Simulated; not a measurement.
# Timings for B4PbO2: PBE, PBE0 and more

B4PbO2 (SMILES O=B[B-]1=[B-](B=O)[Pb+]1) has 7 atoms, and is taken here with a charge of −1 and with spin multiplicity 2. A run at the PBE0-D4/def2-SVPD level (158 basis functions) finished in 2.7 s, on 8 threads of an Arm Neoverse V2. Every run below took under a minute.

Neighbour distances: B–Pb 2.40 Å, B–O 1.22 Å, B–B 1.50 to 1.61 Å. Single points, run with an electronic-structure code. Settings: unrestricted; core potential. Each run used 8 threads of an Arm Neoverse V2.

| Method | Basis | Energy (hartree) | Wall time | Notes |
| --- | --- | --- | --- | --- |
| LDA | def2-TZVPPD | −440.58332 | 6.7 s |  |
| PBE-D4 | def2-TZVPPD | −442.72786 | 13 s |  |
| r²SCAN-D4 | def2-TZVPPD | −442.94916 | 25 s |  |
| B3LYP-D4 | def2-TZVPPD | −443.08770 | 7.7 s |  |
| PBE0-D4 | def2-SVPD (158 functions) | −442.42012 | 2.7 s |  |
| ωB97M-V | def2-TZVPPD | −442.84084 | 21 s |  |
| B2PLYP | def2-TZVPPD | −442.58152 | 18 s | 10 frozen orbitals |

No ratio to PBE-D4/def2-TZVPPD is drawn for the higher levels, because of different settings or searches for a lower state.

The PBE0-D4/def2-SVPD run was launched with `dft run input.yaml --threads 8 --pin off --max-ram 22528MiB --backend cpu --events-out ev --progress --plain --runs-dir out`.

Times are wall-clock times, each measured once on a shared host, where other jobs can slow it. The times of the program are those of a development build of December 2026. Unless noted, its times include a search for a lower state from other starts. Results belong to these settings; their convergence is not shown here.
